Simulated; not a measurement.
# Timings for Rb2LiInS2: PBE and r²SCAN

The system is a crystal of composition Rb2LiInS2. A run at the r²SCAN level (12 atoms, 4×8×4 k mesh) needed 1.9 min, on 1 thread of an Arm Neoverse V2. Every run below took under five minutes.

Starting cell: 12 atoms, space group P2_1/m, edges of 7.880, 4.171 and 11.240 Å, angles of 90°, 95° and 90°, 30.67 Å³ per atom. Relaxation of cell and atoms, run with an electronic-structure code. Settings: plane waves to 420 eV with PAW; a 4×8×4 k mesh; no spin polarisation. PBE took 99 s on 3 threads of an Arm Neoverse V2. Result: relaxed volume 30.67 Å³/atom, gap 1.69 eV.

The cell is the same as at the start above. Single point with forces and stress, run with an electronic-structure code. Settings: plane waves to 500 eV with PAW; a 4×8×4 k mesh; no spin polarisation. r²SCAN took 1.9 min on 1 thread of an Arm Neoverse V2. Result: gap 2.02 eV, pressure −0.7 GPa, largest force 0.183 eV/Å.

The r²SCAN run was launched with `dft run input.yaml --threads 1 --pin off --max-ram 2560MiB --backend cpu --events-out ev --progress --plain --runs-dir out`.

Times are wall-clock times, each measured once on a shared host, where other jobs can slow it. The program was a development build of December 2026, and later builds may differ in speed. Gaps are read on the k mesh, which can miss the band edges. Results belong to these settings; their convergence is not shown here.
